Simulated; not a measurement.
# The cost of calculations on C3H11NOSi

C3H11NOSi (SMILES CC[SiH](O)NC) has 17 atoms, and is taken here as neutral and with spin multiplicity 1. A run at the CCSD(T)/def2-SVP level (143 basis functions) took 26 s, on 4 threads of an Arm Neoverse V1.

Neighbour distances include: Si–O 1.67 Å, Si–N 1.73 Å, Si–C 1.88 Å, C–N 1.44 Å. Single points, run with an electronic-structure code. Hardware for each run: 4 threads of an Arm Neoverse V1.
- MP2 (def2-TZVPP, 351 functions; 10 frozen orbitals): 8.7 s; energy −539.56123 hartree, correlation energy −1.10956 hartree
- CCSD(T) (def2-SVP, 143 functions; 10 frozen orbitals): 26 s; energy −539.03617 hartree, correlation energy −0.98491 hartree

No ratio is drawn from the two times, since the runs differ in settings.

Another geometry was used too. Neighbour distances include: Si–O 1.63 Å, Si–N 1.72 Å, Si–C 1.90 Å, C–N 1.45 Å. Single point, computed with an electronic-structure code. Settings: def2-SVP (143 functions); no search from other starts. r²SCAN-D4 took 1.8 s on 4 threads of an Arm Neoverse V1. Result: energy −540.02617 hartree.

The CCSD(T)/def2-SVP run was launched with `dft run input.yaml --threads 4 --pin off --max-ram 7830MiB --events-out events.jsonl --progress --plain --runs-dir runs`.

Each time is the wall time of a single run on a host shared with other jobs, which makes it rough. The program was a development build of December 2026, and later builds may differ in speed. Unless noted, its times include a search for a lower state from other starts. Results belong to these settings; their convergence is not shown here.
